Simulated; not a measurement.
# What PBE and CCSD(T) cost for ZrH3Se3F

ZrH3Se3F has 8 atoms, and is taken here with a charge of +1 and with spin multiplicity 2. A run at the CCSD(T)/def2-TZVPP level (273 basis functions) needed 61 s, on one NVIDIA H100 GPU and 2 threads of an AMD EPYC 7R13 (Zen 3). Every run below took under five minutes.

Neighbour distances: Zr–Se 2.55 to 2.56 Å, Zr–F 1.89 Å, Se–H 1.47 to 1.48 Å. Single points, run with an electronic-structure code. Settings: unrestricted; core potential. Each run used one NVIDIA H100 GPU and 2 threads of an AMD EPYC 7R13 (Zen 3).

| Method | Basis | Energy (hartree) | Correlation energy (hartree) | Wall time | Notes |
| --- | --- | --- | --- | --- | --- |
| PBE-D4 | def2-TZVPP (273 functions) | −7352.17832 | – | 11 s |  |
| r²SCAN-D4 | def2-TZVPP (273 functions) | −7353.28064 | – | 10 s |  |
| B3LYP-D4 | def2-TZVPP (273 functions) | −7353.45796 | – | 10 s |  |
| PBE0-D4 | def2-TZVPP (273 functions) | −7352.36338 | – | 12 s |  |
| ωB97M-V | def2-TZVPP (273 functions) | −7352.77942 | – | 21 s |  |
| B2PLYP | def2-TZVPP (273 functions) | −7352.04076 | – | 15 s | 28 frozen orbitals |
| MP2 | def2-QZVPP (495 functions) | −7349.74453 | −2.37972 | 22 s | 28 frozen orbitals |
| CCSD(T) | def2-TZVPP (273 functions) | −7348.68930 | −1.47568 | 61 s | 28 frozen orbitals |

No ratio to PBE-D4/def2-TZVPP is drawn for the higher levels, because of different settings or searches for a lower state.

The CCSD(T)/def2-TZVPP run was launched with `dft run in.yaml --threads 2 --pin off --events-out ev --progress --plain --max-ram 32768MiB --backend cuda --devices 0, --max-vram 18GiB`.

Times are wall-clock times, each measured once on a shared host, where other jobs can slow it. Other jobs may have used the GPU too. The program was a development build of December 2026, and later builds may differ in speed. Unless noted, its times include a search for a lower state from other starts. Results belong to these settings; their convergence is not shown here.
